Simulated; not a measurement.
# C2H8FSi2: results and run times by method

C2H8FSi2 (SMILES CC[Si+](F)[SiH3]) has 13 atoms, and is taken here with a charge of +1 and with spin multiplicity 1. A run at the r²SCAN-D4/def2-SVP level (118 basis functions) took 2.4 s, on 2 threads of an Arm Neoverse V1.

Neighbour distances include: Si–Si 2.38 Å, Si–F 1.60 Å, Si–C 1.90 Å, C–C 1.54 Å. Single points, run with an electronic-structure code. Each one ran with 2 threads of an Arm Neoverse V1.

| Method | Basis | Energy (hartree) | Wall time | Notes |
| --- | --- | --- | --- | --- |
| r²SCAN-D4 | def2-SVP (118 functions) | −759.13452 | 2.4 s | no search from other starts |
| HF | STO-3G (41 functions) | −748.57397 | 0.20 s |  |

No cost ratio is given, since the runs differ in settings.

The r²SCAN-D4/def2-SVP run was launched with `dft run input.yaml --threads 2 --pin off --max-ram 4350MiB --events-out events.jsonl --progress --plain --runs-dir runs`.

Times are wall-clock times, each measured once on a shared host, where other jobs can slow it. The times of the program are those of a development build of December 2026. Unless noted, its times include a search for a lower state from other starts. Results belong to these settings; their convergence is not shown here.
